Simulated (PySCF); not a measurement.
# What B3LYP and PBE0 cost for C5H8O3S

C5H8O3S (SMILES O=S1OCC(C2CC2)O1) has 17 atoms, and is taken here as neutral and with spin multiplicity 1. An NMR calculation at the PBE0/pcSseg-1 level (200 basis functions) needed 35 s in PySCF, on 1 thread of an Arm Neoverse V1.

Neighbour distances: S–O 1.43 to 1.69 Å, C–O 1.40 Å, C–C 1.50 to 1.54 Å, C–H 1.08 to 1.10 Å. NMR calculations with field gradients, computed with PySCF 2.14.0 (with in-house routines). Settings: density fitting. Hardware for each run: 1 thread of an Arm Neoverse V1.
- B3LYP (6-31G*, 146 functions; continuum solvent, chloroform): 24 s; mean C shielding 155.5 ppm, mean H shielding 30.44 ppm, HOMO–LUMO gap 7.16 eV
- PBE0 (pcSseg-1, 200 functions): 35 s; mean C shielding 148.6 ppm, mean H shielding 29.79 ppm, HOMO–LUMO gap 7.63 eV

No ratio is drawn from the two times, since the runs differ in settings.

Times are wall-clock times, each measured once on a host shared with other jobs, which makes it rough. The results hold for the settings shown, and need not be converged.
